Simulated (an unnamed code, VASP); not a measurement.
# How long does HSE06 take for W15CSe32?

The system is a slab of composition W15CSe32. A run at the HSE06 level (48 atoms, 1×1×1 k mesh) took 70 s in the unnamed code, on one NVIDIA GB300 GPU and 8 threads of an Arm Neoverse V2.

Cell: 48 atoms, edges of 13.081, 13.081 and 18.000 Å, angles of 90°, 90° and 120°. Single points with forces, populations and analysis of states, computed with the unnamed code. Settings: a 1×1×1 k mesh; no spin polarisation. Hardware for each run: one NVIDIA GB300 GPU and 8 threads of an Arm Neoverse V2.

| Method | Basis | Gap (eV) | Largest force (eV/Å) | Wall time |
| --- | --- | --- | --- | --- |
| r²SCAN | PAW, 500 eV | 0.30 | 0.282 | 9.9 s |
| HSE06 | PAW, 420 eV | 0.64 | 0.293 | 70 s |

No cost ratio is given, since the runs differ in settings.

The cell is the same as above. Single point with forces, stress and fields on a grid, run with VASP 6.6.1. Settings: plane waves to 520 eV with PAW (C, Se, W_sv); a 1×1×1 k mesh; no spin polarisation. PBEsol result: largest force 0.140 eV/Å.

A busy host probably lengthened the run of PBEsol.

The HSE06 run was launched with `dft run in.yaml --threads 8 --pin off --max-ram 118750MiB --runs-dir r --events-out ev --progress --plain --backend cuda --devices 0,`.

Times are wall-clock times, each measured once on a shared host, where other jobs can slow it. Other jobs may have used the GPU too. The unnamed code was a development build of December 2026, and later builds may differ in speed. Gaps lie between the cell's highest filled and lowest empty level on the k mesh. The results hold for the settings shown, and need not be converged.
